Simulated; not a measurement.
# What r²SCAN and CCSD(T) cost for C4H5ClO2

C4H5ClO2 (SMILES CC(=CCl)C(=O)O) has 12 atoms, and is taken here as neutral and with spin multiplicity 1. A run at the CCSD(T)/def2-SVP level (127 basis functions) needed 32 s, on 2 threads of an Intel Xeon at 2.7 GHz. Every run below took under a minute.

Neighbour distances include: C–Cl 1.72 Å, C–O 1.21 to 1.34 Å, C–C 1.35 to 1.50 Å, O–H 0.97 Å. Single points, computed with an electronic-structure code. Hardware for each run: 2 threads of an Intel Xeon at 2.7 GHz.
- MP2 (def2-TZVPP, 298 functions; 11 frozen orbitals): 16 s; energy −765.03918 hartree, correlation energy −1.30213 hartree
- CCSD(T) (def2-SVP, 127 functions; 11 frozen orbitals): 32 s; energy −764.33860 hartree, correlation energy −1.11508 hartree

No ratio is drawn from the two times, since the runs differ in settings.

Another geometry was used too. Neighbour distances include: C–Cl 1.70 Å, C–O 1.21 to 1.34 Å, C–C 1.34 to 1.50 Å, O–H 0.97 Å. Single point, computed with an electronic-structure code. Settings: def2-SVP (127 functions); no search from other starts. r²SCAN-D4 took 2.1 s on 2 threads of an Intel Xeon at 2.7 GHz. Result: energy −765.51521 hartree.

The CCSD(T)/def2-SVP run was launched with `dft run input.yaml --threads 2 --pin off --max-ram 4350MiB --events-out events.jsonl --progress --plain --runs-dir runs`.

Each time is the wall time of a single run on a shared host, where other jobs can slow it. The times of the program are those of a development build of December 2026. Unless noted, its times include a search for a lower state from other starts. The results hold for the settings shown, and need not be converged.
